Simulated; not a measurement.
# LiBH2SeO2 at 2 levels of theory: results, times and hardware

LiBH2SeO2 (SMILES [Li][O]B(O)[SeH]) has 7 atoms, and is taken here as neutral and with spin multiplicity 1. A run at the r²SCAN-D4/def2-SVP level (93 basis functions) finished in 2.0 s, on 1 thread of an Intel Xeon Platinum 8488C (Sapphire Rapids).

Neighbour distances include: B–Se 2.06 Å, B–O 1.29 to 1.35 Å, Li–O 1.58 Å, Se–H 1.44 Å. Single points, run with an electronic-structure code. Each one ran with 1 thread of an Intel Xeon Platinum 8488C (Sapphire Rapids).
- r²SCAN-D4 (def2-SVP, 93 functions; no search from other starts): 2.0 s; energy −2585.22522 hartree
- HF (STO-3G, 40 functions): 0.54 s; energy −2554.29069 hartree

No cost ratio is given, since the runs differ in settings.

The r²SCAN-D4/def2-SVP run was launched with `dft run input.yaml --threads 1 --pin off --max-ram 2610MiB --events-out events.jsonl --progress --plain --runs-dir runs`.

Each time is the wall time of a single run on a host shared with other jobs, which makes it rough. The times of the program are those of a development build of December 2026. Unless noted, its times include a search for a lower state from other starts. Results belong to these settings; their convergence is not shown here.
